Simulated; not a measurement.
# What PBE0 and CCSD(T) cost for CH4CuGaSi

CH4CuGaSi has 8 atoms, and is taken here as neutral and with spin multiplicity 1. A run at the CCSD(T)/def2-SVP level (115 basis functions) finished in 13 s, on 2 threads of an Intel Xeon 6975P-C (Granite Rapids). Every run below took under a minute.

Neighbour distances include: Cu–Ga 2.91 Å, Cu–Si 2.26 Å, Ga–C 2.43 Å, Si–C 1.80 Å. Single points, run with an electronic-structure code. Each run used 2 threads of an Intel Xeon 6975P-C (Granite Rapids).
- PBE0 (def2-TZVPD, 218 functions; also forces): 6.3 s; energy −3894.70105 hartree, HOMO–LUMO gap 3.84 eV, dipole 0.80 D
- MP2 (def2-TZVPP, 241 functions; 20 frozen orbitals): 8.1 s; energy −3892.66447 hartree, correlation energy −1.39906 hartree
- CCSD(T) (def2-SVP, 115 functions; 20 frozen orbitals): 13 s; energy −3891.51350 hartree, correlation energy −0.87343 hartree

No ratio to PBE0/def2-TZVPD is drawn for MP2/def2-TZVPP or CCSD(T)/def2-SVP, since the runs differ in settings.

The CCSD(T)/def2-SVP run was launched with `dft run input.yaml --threads 2 --pin off --max-ram 4350MiB --events-out events.jsonl --progress --plain --runs-dir runs`.

Times are wall-clock times, each measured once on a shared host, where other jobs can slow it. The program was a development build of December 2026, and later builds may differ in speed. Unless noted, its times include a search for a lower state from other starts. The results hold for the settings shown, and need not be converged.
